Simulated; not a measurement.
# The cost of calculations on Zr2

Zr2 has 2 atoms, and is taken here with a charge of +1 and with spin multiplicity 4, which need not be its ground state. A run at the RPA@PBE/def2-TZVPP level (112 basis functions) took 14 s, on one NVIDIA H100 GPU and 2 threads of an AMD EPYC 7R13 (Zen 3). Every run below took under five minutes.

Neighbour distances: Zr–Zr 2.39 Å. Single points, computed with an electronic-structure code. Settings: def2-TZVPP (112 functions); unrestricted; core potential.

| Method | Energy (hartree) | Correlation energy (hartree) | Wall time | Hardware | Notes |
| --- | --- | --- | --- | --- | --- |
| PBE | −93.71786 | – | 8.5 s | 1 × NVIDIA H100 + 2 threads, AMD EPYC 7R13 (Zen 3) |  |
| r²SCAN | −93.72538 | – | 31 s | 1 × NVIDIA H100 + 2 threads, AMD EPYC 7R13 (Zen 3) |  |
| HF | −92.69002 | – | 83 s | 1 thread, AMD EPYC 7R13 (Zen 3) |  |
| B3LYP | −93.70957 | – | 10 s | 1 × NVIDIA H100 + 2 threads, AMD EPYC 7R13 (Zen 3) |  |
| PBE0 | −93.65346 | – | 21 s | 1 × NVIDIA H100 + 2 threads, AMD EPYC 7R13 (Zen 3) |  |
| ωB97M-V | −93.48800 | – | 20 s | 1 × NVIDIA H100 + 2 threads, AMD EPYC 7R13 (Zen 3) |  |
| B2PLYP | −93.36648 | – | 15 s | 1 × NVIDIA H100 + 2 threads, AMD EPYC 7R13 (Zen 3) | 8 frozen orbitals |
| RPA@PBE | −92.97633 | −0.35370 | 14 s | 1 × NVIDIA H100 + 2 threads, AMD EPYC 7R13 (Zen 3) | 8 frozen orbitals |

No ratio to PBE is drawn for the higher levels, because of searches for a lower state. ⟨S²⟩ of the unrestricted determinant reaches 5.19, against 3.75 for a pure spin state.

The RPA@PBE run was launched with `dft run in.yaml --threads 2 --pin off --events-out ev --progress --plain --max-ram 16896MiB --backend cuda --devices 0, --max-vram 18GiB`.

Times are wall-clock times, each measured once on a shared host, where other jobs can slow it. Other jobs may have used the GPU too. The program was a development build of December 2026, and later builds may differ in speed. Unless noted, its times include a search for a lower state from other starts. The results hold for the settings shown, and need not be converged.
